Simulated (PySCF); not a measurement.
# Timings for LaH16O8: BLYP, B3LYP and more

LaH16O8 has 25 atoms, and is taken here with a charge of +3 and with spin multiplicity 1. A run at the B3LYP level (225 basis functions) needed 43 s in PySCF, on 4 threads of an Arm Neoverse V2, building on an earlier run. Every run below took under a minute.

Neighbour distances: La–O 2.59 Å, O–H 0.98 Å. Single points with forces, computed with PySCF 2.14.0. Settings: La lcecp-1-SVP with ECP46, O def2-SVP, H def2-SVP (225 functions); density fitting; started from an earlier run. Each run used 4 threads of an Arm Neoverse V2.

| Method | Energy (hartree) | HOMO–LUMO gap (eV) | Wall time |
| --- | --- | --- | --- |
| BLYP | −641.67003 | 5.35 | 30 s |
| revPBE | −641.67530 | 5.43 | 31 s |
| B3LYP | −641.86553 | 7.57 | 43 s |
| PBE0 | −641.19790 | 8.15 | 33 s |

No ratio to BLYP is drawn for B3LYP or PBE0, because of a start from an earlier run.

The B3LYP run was launched with `OMP_NUM_THREADS=4 python run.py`.

Times are wall-clock times, each measured once on a shared host, where other jobs can slow it. Results belong to these settings; their convergence is not shown here.
